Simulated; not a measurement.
# C3H5FO3S at 2 levels of theory: results, times and hardware

C3H5FO3S (SMILES O=S1(=O)CCC(F)O1) has 13 atoms, and is taken here as neutral and with spin multiplicity 1. A run at the r²SCAN-D4/def2-SVP level (141 basis functions) finished in 2.2 s, on 4 threads of an Arm Neoverse V1. Every run below took under ten seconds.

Neighbour distances include: S–O 1.42 to 1.66 Å, C–S 1.82 Å, C–F 1.38 Å, C–O 1.36 Å. Single points, run with an electronic-structure code. Hardware for each run: 4 threads of an Arm Neoverse V1.
- r²SCAN-D4 (def2-SVP, 141 functions; no search from other starts): 2.2 s; energy −840.26379 hartree
- HF (STO-3G, 49 functions): 0.22 s; energy −827.47970 hartree

No cost ratio is given, since the runs differ in settings.

The r²SCAN-D4/def2-SVP run was launched with `dft run input.yaml --threads 4 --pin off --max-ram 7830MiB --events-out events.jsonl --progress --plain --runs-dir runs`.

Times are wall-clock times, each measured once on a shared host, where other jobs can slow it. The program was a development build of December 2026, and later builds may differ in speed. Unless noted, its times include a search for a lower state from other starts. Results belong to these settings; their convergence is not shown here.
